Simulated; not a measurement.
# Timings for C3H3GaS: HF and r²SCAN

C3H3GaS (SMILES CC1=[C]2[Ga-2]=[S+2]12) has 8 atoms, and is taken here as neutral and with spin multiplicity 1. A run at the r²SCAN-D4/def2-SVP level (107 basis functions) took 2.5 s, on 2 threads of an Arm Neoverse V2. Every run below took under ten seconds.

Neighbour distances include: Ga–S 2.54 Å, Ga–C 2.18 Å, C–S 1.83 to 2.03 Å, C–C 1.29 to 1.46 Å. Single points, run with an electronic-structure code. Each run used 2 threads of an Arm Neoverse V2.
- r²SCAN-D4 (def2-SVP, 107 functions; no search from other starts): 2.5 s; energy −2438.53100 hartree
- HF (STO-3G, 45 functions): 1.0 s; energy −2407.85424 hartree

No ratio is drawn from the two times, since the runs differ in settings.

The r²SCAN-D4/def2-SVP run was launched with `dft run input.yaml --threads 2 --pin off --max-ram 4350MiB --events-out events.jsonl --progress --plain --runs-dir runs`.

Each time is the wall time of a single run on a host shared with other jobs, which makes it rough. The times of the program are those of a development build of December 2026. Unless noted, its times include a search for a lower state from other starts. Results belong to these settings; their convergence is not shown here.
